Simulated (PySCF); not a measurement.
# Timings for C5H11AsBN: PBE0 and B3LYP

C5H11AsBN (SMILES C#[N+][BH2-][As]1CCCC1) has 19 atoms, and is taken here as neutral and with spin multiplicity 1. An NMR calculation at the B3LYP/def2-SVP level (185 basis functions) finished in 67 s in PySCF, on 1 thread of an Arm Neoverse N1. Every run below took under five minutes.

Neighbour distances include: C–As 2.00 Å, B–As 2.14 Å, C–N 1.16 Å, B–N 1.42 Å. NMR calculations, computed with PySCF 2.14.0 (with in-house routines). Settings: density fitting. Each run used 1 thread of an Arm Neoverse N1.
- B3LYP (def2-SVP, 185 functions): 67 s; mean C shielding 146.7 ppm, mean H shielding 29.88 ppm, HOMO–LUMO gap 4.07 eV
- PBE0 (6-31G*, 152 functions): 43 s; mean C shielding 151.8 ppm, mean H shielding 30.17 ppm, HOMO–LUMO gap 4.54 eV

No cost ratio is given, since the runs differ in settings.

Times are wall-clock times, each measured once on a shared host, where other jobs can slow it. The results hold for the settings shown, and need not be converged.
